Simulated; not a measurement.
# How long does CCSD(T) take for ReHO4?

ReHO4 has 6 atoms, and is taken here with a charge of +1 and with spin multiplicity 2. A run at the CCSD(T)/def2-TZVPP level (194 basis functions) needed 93 s, on one NVIDIA H100 GPU and 1 thread of an AMD EPYC 7R13 (Zen 3). Every run below took under five minutes.

Neighbour distances: Re–O 1.69 to 1.86 Å, O–H 0.97 Å. The geometry need not be a minimum. Single points, run with an electronic-structure code. Settings: unrestricted; core potential.

| Method | Basis | Energy (hartree) | Correlation energy (hartree) | Wall time | Hardware | Notes |
| --- | --- | --- | --- | --- | --- | --- |
| PBE | def2-TZVP (170 functions) | −379.42844 | – | 31 s | 1 thread, AMD EPYC 7R13 (Zen 3) |  |
| r²SCAN | def2-TZVP (170 functions) | −379.56523 | – | 72 s | 1 thread, AMD EPYC 7R13 (Zen 3) |  |
| B3LYP | def2-TZVP (170 functions) | −379.65511 | – | 41 s | 1 thread, AMD EPYC 7R13 (Zen 3) |  |
| PBE0 | def2-TZVP (170 functions) | −379.29934 | – | 37 s | 1 thread, AMD EPYC 7R13 (Zen 3) |  |
| ωB97M-V | def2-TZVP (170 functions) | −379.43526 | – | 95 s | 1 thread, AMD EPYC 7R13 (Zen 3) |  |
| B2PLYP | def2-TZVP (170 functions) | −379.25195 | – | 41 s | 1 thread, AMD EPYC 7R13 (Zen 3) | 8 frozen orbitals |
| MP2 | def2-QZVPP (346 functions) | −378.67460 | −1.30255 | 26 s | 1 × NVIDIA H100 + 1 thread, AMD EPYC 7R13 (Zen 3) | 8 frozen orbitals |
| CCSD(T) | def2-TZVPP (194 functions) | −378.62076 | −1.26423 | 93 s | 1 × NVIDIA H100 + 1 thread, AMD EPYC 7R13 (Zen 3) | 8 frozen orbitals |

No ratio to PBE/def2-TZVP is drawn for the higher levels, because of different hardware or settings or searches for a lower state. ⟨S²⟩ of the unrestricted determinant reaches 1.20, against 0.75 for a pure spin state. The T1 diagnostic reaches 0.050, so coupled cluster is less dependable here than usual.

The CCSD(T)/def2-TZVPP run was launched with `dft run in.yaml --threads 1 --pin off --events-out ev --progress --plain --max-ram 24576MiB --backend cuda --devices 0, --max-vram 18GiB`.

Each time is the wall time of a single run on a host shared with other jobs, which makes it rough. Other jobs may have used the GPU too. The times of the program are those of a development build of December 2026. Unless noted, its times include a search for a lower state from other starts. Results belong to these settings; their convergence is not shown here.
